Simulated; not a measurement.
# The cost of calculations on C2H4BClSe

C2H4BClSe (SMILES ClB1CC[Se]1) has 9 atoms, and is taken here as neutral and with spin multiplicity 1. A geometry optimisation at the PBE0-D4/def2-SVPD level (160 basis functions) finished in 71 s, on 1 thread of an Arm Neoverse V2.

Neighbour distances at the start include: C–Se 2.02 Å, B–Se 1.94 Å, B–Cl 1.76 Å, C–C 1.55 Å. Geometry optimisations, computed with an electronic-structure code. Settings: def2-SVPD (160 functions). Each one ran with 1 thread of an Arm Neoverse V2.

| Method | Energy (hartree) | Dipole (D) | Wall time |
| --- | --- | --- | --- |
| HF | −2961.63932 | 2.41 | 45 s |
| PBE0-D4 | −2964.22755 | 2.20 | 71 s |

No ratio is drawn from the two times, because of possibly different numbers of steps.

The PBE0-D4 run was launched with `dft run input.yaml --threads 1 --pin off --max-ram 2560MiB --backend cpu --events-out ev --progress --plain --runs-dir out`.

Each time is the wall time of a single run on a shared host, where other jobs can slow it. The program was a development build of December 2026, and later builds may differ in speed. Unless noted, its times include a search for a lower state from other starts. Results belong to these settings; their convergence is not shown here.
